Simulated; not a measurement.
# How long does CCSD(T) take for C2H4NaO?

C2H4NaO has 8 atoms, and is taken here with a charge of −1 and with spin multiplicity 1. A run at the CCSD(T)/def2-SVPD level (113 basis functions) finished in 13 s, on 2 threads of an Arm Neoverse V2.

Neighbour distances include: Na–O 2.35 Å, Na–C 2.39 Å, C–O 1.25 Å, C–C 1.54 Å. Single points, computed with an electronic-structure code. Each one ran with 2 threads of an Arm Neoverse V2.
- PBE0 (def2-TZVPD, 185 functions; also forces): 4.8 s; energy −315.88544 hartree, HOMO–LUMO gap 2.97 eV
- MP2 (def2-TZVPPD, 217 functions; 4 frozen orbitals): 3.9 s; energy −315.56001 hartree, correlation energy −0.76974 hartree
- CCSD(T) (def2-SVPD, 113 functions; 4 frozen orbitals): 13 s; energy −315.12738 hartree, correlation energy −0.56613 hartree

No ratio to PBE0/def2-TZVPD is drawn for MP2/def2-TZVPPD or CCSD(T)/def2-SVPD, since the runs differ in settings.

Another geometry was used too. Neighbour distances include: Na–O 2.05 Å, Na–C 2.27 Å, C–O 1.26 Å, C–C 1.58 Å. Single point, computed with an electronic-structure code. Settings: def2-SVPD (113 functions); no search from other starts. r²SCAN-D4 took 2.1 s on 2 threads of an Arm Neoverse V2. Result: energy −315.80364 hartree.

The CCSD(T)/def2-SVPD run was launched with `dft run input.yaml --threads 2 --pin off --max-ram 4350MiB --events-out events.jsonl --progress --plain --runs-dir runs`.

Each time is the wall time of a single run on a shared host, where other jobs can slow it. The program was a development build of December 2026, and later builds may differ in speed. Unless noted, its times include a search for a lower state from other starts. The results hold for the settings shown, and need not be converged.
